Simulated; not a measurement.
# Timings for CH6BBrSn: BLYP, CCSD(T) and more

CH6BBrSn (SMILES C[B](Br)[SnH3]) has 10 atoms, and is taken here as neutral and with spin multiplicity 1. A run at the CCSD(T)/def2-TZVPP level (244 basis functions) needed 3.6 min, on 4 threads of an Arm Neoverse V2.

Neighbour distances include: B–Sn 2.26 Å, B–Br 1.92 Å, B–C 1.55 Å, Sn–H 1.71 Å. Single points, computed with an electronic-structure code. Settings: core potential. Hardware for each run: 4 threads of an Arm Neoverse V2.

| Method | Basis | Energy (hartree) | Correlation energy (hartree) | HOMO–LUMO gap (eV) | Dipole (D) | Wall time | Notes |
| --- | --- | --- | --- | --- | --- | --- | --- |
| BLYP-D4 | def2-TZVPP (244 functions) | −2854.99043 | – | 3.51 | – | 2.1 s |  |
| revPBE-D4 | def2-TZVPP (244 functions) | −2854.87712 | – | 3.49 | – | 1.9 s |  |
| B97M-V | def2-TZVPP (244 functions) | −2854.61050 | – | 4.06 | – | 8.5 s |  |
| r²SCAN-D4 | def2-TZVPP (244 functions) | −2855.07583 | – | 3.96 | 1.55 | 4.3 s | also forces |
| HSE06-D4 | def2-TZVPP (244 functions) | −2854.67607 | – | 4.71 | – | 3.3 s |  |
| PBE0-D4 | def2-TZVPP (244 functions) | −2854.67874 | – | 5.48 | – | 2.9 s |  |
| r²SCANh-D4 | def2-TZVPP (244 functions) | −2855.06278 | – | 4.69 | – | 4.7 s |  |
| PBE-QIDH | def2-TZVPP (244 functions) | −2854.15827 | – | – | – | 6.0 s | 15 frozen orbitals |
| MP2 | def2-QZVPP (465 functions) | −2853.33716 | −1.43881 | – | – | 20 s | 15 frozen orbitals |
| RPA@PBE | def2-TZVPP (244 functions) | −2853.19015 | −1.40268 | – | – | 5.5 s | 15 frozen orbitals |
| CCSD(T) | def2-TZVPP (244 functions) | −2852.80129 | −0.95669 | – | – | 3.6 min | 15 frozen orbitals |

At the same numerical settings on the same kind of machine, PBE-QIDH/def2-TZVPP took about 2.9 times as long as BLYP-D4/def2-TZVPP, RPA@PBE/def2-TZVPP about 2.7 times and CCSD(T)/def2-TZVPP about 110 times. No ratio to BLYP-D4/def2-TZVPP is drawn for r²SCAN-D4/def2-TZVPP or MP2/def2-QZVPP, since the runs differ in settings.

The CCSD(T)/def2-TZVPP run was launched with `dft run in.yaml --threads 4 --pin off --events-out ev --progress --plain --max-ram 10444MiB`.

Times are wall-clock times, each measured once on a host shared with other jobs, which makes it rough. The program was a development build of December 2026, and later builds may differ in speed. Unless noted, its times include a search for a lower state from other starts. The results hold for the settings shown, and need not be converged.
